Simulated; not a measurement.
# How long does CCSD(T) take for CH4LiSn?

CH4LiSn (SMILES [Li][CH+][SnH3]) has 7 atoms, and is taken here with a charge of +1 and with spin multiplicity 1. A run at the CCSD(T)/def2-TZVPP level (156 basis functions) finished in 31 s, on 2 threads of an Arm Neoverse V1. Every run below took under a minute.

Neighbour distances: Sn–C 2.18 Å, Li–C 2.08 Å, Sn–H 1.69 to 1.70 Å, C–H 1.10 Å. Single points, computed with an electronic-structure code. Settings: def2-TZVPP (156 functions); core potential. Each one ran with 2 threads of an Arm Neoverse V1.
- PBE-D4: 2.3 s; energy −261.88504 hartree
- r²SCAN-D4: 3.2 s; energy −262.02107 hartree
- B3LYP-D4: 2.3 s; energy −262.06842 hartree
- PBE0-D4: 2.6 s; energy −261.90772 hartree, HOMO–LUMO gap 3.57 eV
- ωB97M-V: 8.0 s; energy −261.89137 hartree
- CCSD(T) (5 frozen orbitals): 31 s; energy −261.23284 hartree, correlation energy −0.54621 hartree

With matching settings and hardware, r²SCAN-D4 took about 1.4 times as long as PBE-D4, ωB97M-V about 3.5 times and CCSD(T) about 14 times.

The CCSD(T) run was launched with `dft run in.yaml --threads 2 --pin off --events-out ev --progress --plain --max-ram 4352MiB`.

Times are wall-clock times, each measured once on a shared host, where other jobs can slow it. The program was a development build of December 2026, and later builds may differ in speed. Unless noted, its times include a search for a lower state from other starts. Results belong to these settings; their convergence is not shown here.
